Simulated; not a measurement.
# How long does MP2 take for Na3Cl2?

Na3Cl2 has 5 atoms, and is taken here as neutral and with spin multiplicity 2. A run at the MP2/def2-TZVP level (170 basis functions) finished in 2.7 s, on 4 threads of an Arm Neoverse V2, building on an earlier run.

Neighbour distances: Na–Cl 2.61 to 2.65 Å, Na–Na 3.28 to 3.39 Å. Single points, run with an electronic-structure code. Settings: def2-TZVP (170 functions); unrestricted; no search from other starts; started from an earlier run. Each run used 4 threads of an Arm Neoverse V2.
- PBE-D4 (also forces): 3.1 s; energy −1406.79243 hartree, dipole 0.67 D
- r²SCAN-D4: 7.5 s; energy −1407.36708 hartree
- B3LYP-D4: 4.4 s; energy −1407.59440 hartree
- PBE0-D4: 4.1 s; energy −1406.90895 hartree
- ωB97M-V: 17 s; energy −1407.41822 hartree
- MP2 (13 frozen orbitals): 2.7 s; energy −1405.70078 hartree, correlation energy −0.90173 hartree

No ratio to PBE-D4 is drawn for the higher levels, since the runs differ in settings.

The MP2 run was launched with `dft run in.yaml --threads 4 --pin off --events-out ev --progress --plain --max-ram 4787MiB`.

Times are wall-clock times, each measured once on a shared host, where other jobs can slow it. The times of the program are those of a development build of December 2026. Results belong to these settings; their convergence is not shown here.
